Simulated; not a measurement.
# The cost of calculations on GaSnHOCl2

GaSnHOCl2 has 6 atoms, and is taken here as neutral and with spin multiplicity 3, which need not be its ground state. A run at the PBE0/def2-TZVPD level (251 basis functions) finished in 2.1 min, on 2 threads of an Intel Xeon 6975P-C (Granite Rapids). Every run below took under five minutes.

Neighbour distances include: Sn–Cl 2.51 to 2.54 Å, Sn–O 2.18 Å, Ga–Cl 2.76 Å, Ga–O 2.10 Å. Single point, run with an electronic-structure code. Settings: def2-TZVPD (251 functions); unrestricted; core potential. PBE0 took 2.1 min on 2 threads of an Intel Xeon 6975P-C (Granite Rapids). Result: energy −3134.86878 hartree.

Another geometry was used too. Neighbour distances include: Sn–Cl 2.36 to 2.51 Å, Sn–O 2.42 Å, Ga–Cl 2.62 Å, Ga–O 2.03 Å. Single point, run with an electronic-structure code. Settings: def2-SVP (113 functions); unrestricted; no search from other starts; core potential. r²SCAN-D4 took 3.3 s on 2 threads of an Intel Xeon 6975P-C (Granite Rapids). Result: energy −3134.82336 hartree.

The PBE0/def2-TZVPD run was launched with `dft run input.yaml --threads 2 --pin off --max-ram 4350MiB --events-out events.jsonl --progress --plain --runs-dir runs`.

Each time is the wall time of a single run on a host shared with other jobs, which makes it rough. The times of the program are those of a development build of December 2026. Unless noted, its times include a search for a lower state from other starts. The results hold for the settings shown, and need not be converged.
